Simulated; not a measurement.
How long does RPA@PBE take for Pt4H7?

Pt4H7 has 11 atoms, and is taken here as neutral and with spin multiplicity 2. A run at the RPA@PBE/def2-TZVP level (202 basis functions) needed 21 s, on 4 threads of an Arm Neoverse V1, building on an earlier run.

Neighbour distances: Pt–Pt 2.60 to 2.84 Å, Pt–H 1.53 to 1.56 Å. Single points, computed with an electronic-structure code. Settings: def2-TZVP (202 functions); unrestricted; no search from other starts; core potential; started from an earlier run. Each run used 4 threads of an Arm Neoverse V1.

Method     Energy (hartree)  Correlation energy (hartree)  Dipole (D)  Wall time  Notes
PBE-D4     −481.88087        –                             0.92        9.0 s      also forces
B97M-V     −481.58616        –                             –           33 s
r²SCAN-D4  −481.90770        –                             –           18 s
HF         −477.66147        –                             –           21 s
PBE0-D4    −481.62726        –                             –           15 s
PBE-QIDH   −480.88850        –                             –           24 s       no frozen orbitals
MP2        −479.71609        −2.05461                      –           14 s       no frozen orbitals
RPA@PBE    −480.16141        −2.62537                      –           21 s       no frozen orbitals

No ratio to PBE-D4 is drawn for the higher levels, since the runs differ in settings.

The RPA@PBE run was launched with:
    dft run in.yaml --threads 4 --pin off --events-out ev --progress --plain --max-ram 4787MiB

Times are wall-clock times, each measured once on a shared host, where other jobs can slow it. The times of the program are those of a development build of December 2026. The results hold for the settings shown, and need not be converged.
